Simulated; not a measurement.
# Timings for C3H6AgB: HF and r²SCAN

C3H6AgB has 11 atoms, and is taken here as neutral and with spin multiplicity 1. A run at the r²SCAN-D4/def2-SVP level (117 basis functions) finished in 3.6 s, on 2 threads of an Arm Neoverse V1.

Neighbour distances: C–C 1.45 to 1.55 Å, B–C 1.54 Å, C–H 1.07 to 1.09 Å, B–H 1.17 Å. No bond of normal length joins C3H6B and Ag, which come within 8.29 Å. Single points, computed with an electronic-structure code. Each one ran with 2 threads of an Arm Neoverse V1.
- r²SCAN-D4 (def2-SVP, 117 functions; no search from other starts; core potential): 3.6 s; energy −289.38929 hartree
- HF (STO-3G, 53 functions): 5.1 s; energy −5286.18901 hartree

No cost ratio is given, since the runs differ in settings.

The r²SCAN-D4/def2-SVP run was launched with `dft run input.yaml --threads 2 --pin off --max-ram 4350MiB --events-out events.jsonl --progress --plain --runs-dir runs`.

Each time is the wall time of a single run on a host shared with other jobs, which makes it rough. The times of the program are those of a development build of December 2026. Unless noted, its times include a search for a lower state from other starts. The results hold for the settings shown, and need not be converged.
